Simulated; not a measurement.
The cost of calculations on C2H4Sn

C2H4Sn has 7 atoms, and is taken here as neutral and with spin multiplicity 1. A run at the r²SCAN-D4/def2-SVP level (74 basis functions) finished in 1.5 s, on 1 thread of an Intel Xeon Platinum 8223CL (Skylake/Cascade Lake).

Neighbour distances: C–C 1.20 Å, Sn–H 1.80 Å, C–H 1.05 Å. No bond of normal length joins C2H2 and SnH2, which come within 2.89 Å. Single points, run with an electronic-structure code. Hardware for each run: 1 thread of an Intel Xeon Platinum 8223CL (Skylake/Cascade Lake).

Method     Basis                    Energy (hartree)  Wall time  Notes
r²SCAN-D4  def2-SVP (74 functions)  −292.75706        1.5 s      no search from other starts; core potential
HF         STO-3G (41 functions)    −6040.23612       0.68 s

No cost ratio is given, since the runs differ in settings.

The r²SCAN-D4/def2-SVP run was launched with:
    dft run input.yaml --threads 1 --pin off --max-ram 2610MiB --events-out events.jsonl --progress --plain --runs-dir runs

Times are wall-clock times, each measured once on a host shared with other jobs, which makes it rough. The times of the program are those of a development build of December 2026. Unless noted, its times include a search for a lower state from other starts. The results hold for the settings shown, and need not be converged.
